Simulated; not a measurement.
What PBE and HSE06 cost for ZnGa2S4

The system is a crystal of composition ZnGa2S4. A run at the HSE06 level (7 atoms, 4×4×4 k mesh) took 2.3 min, on 4 threads of an Arm Neoverse V1. Every run below took under five minutes.

Cell: 7 atoms, space group I-42m, edges of 6.529 Å, angles of 133.1°, 133.1° and 68.4°, 20.79 Å³ per atom. Single points with forces, stress and bands on a path, run with an electronic-structure code. Settings: no spin polarisation. Each run used 4 threads of an Arm Neoverse V1.

Method  Basis        k mesh  Gap (eV)  Pressure (GPa)  Largest force (eV/Å)  Wall time  Notes
PBE     PAW, 420 eV  8×8×8   2.01      2.4             0.219                 16 s
r²SCAN  PAW, 500 eV  8×8×8   2.49      0.0             0.002                 25 s       also fields on a grid
HSE06   PAW, 420 eV  4×4×4   3.13      0.7             0.096                 2.3 min
PBE0    PAW, 420 eV  4×4×4   3.80      0.5             0.099                 2.4 min

No ratio to PBE is drawn for r²SCAN, HSE06 or PBE0, since the runs differ in settings.

Starting cell: 7 atoms, space group I-42m, edges of 6.519 Å, angles of 133°, 133° and 68.6°, 20.76 Å³ per atom. Relaxations of cell and atoms, computed with an electronic-structure code. Settings: an 8×8×8 k mesh; no spin polarisation.

Method  Basis        Relaxed volume (Å³/atom)  Gap (eV)  Wall time  Hardware                                               Notes
PBE     PAW, 420 eV  21.47                     1.86      97 s       1 thread, Intel Xeon Platinum 8488C (Sapphire Rapids)
r²SCAN  PAW, 500 eV  20.79                     2.49      1.7 min    2 threads, AMD EPYC 7R43 (Zen 3)                       also fields on a grid

No cost ratio is given, since the runs differ in hardware and settings.

The HSE06 run was launched with:
    dft run input.yaml --threads 4 --pin off --max-ram 5529MiB --backend cpu --events-out ev --progress --plain --runs-dir out

Each time is the wall time of a single run on a shared host, where other jobs can slow it. The times of the program are those of a development build of December 2026. Gaps are read on the k mesh, which can miss the band edges. The results hold for the settings shown, and need not be converged.
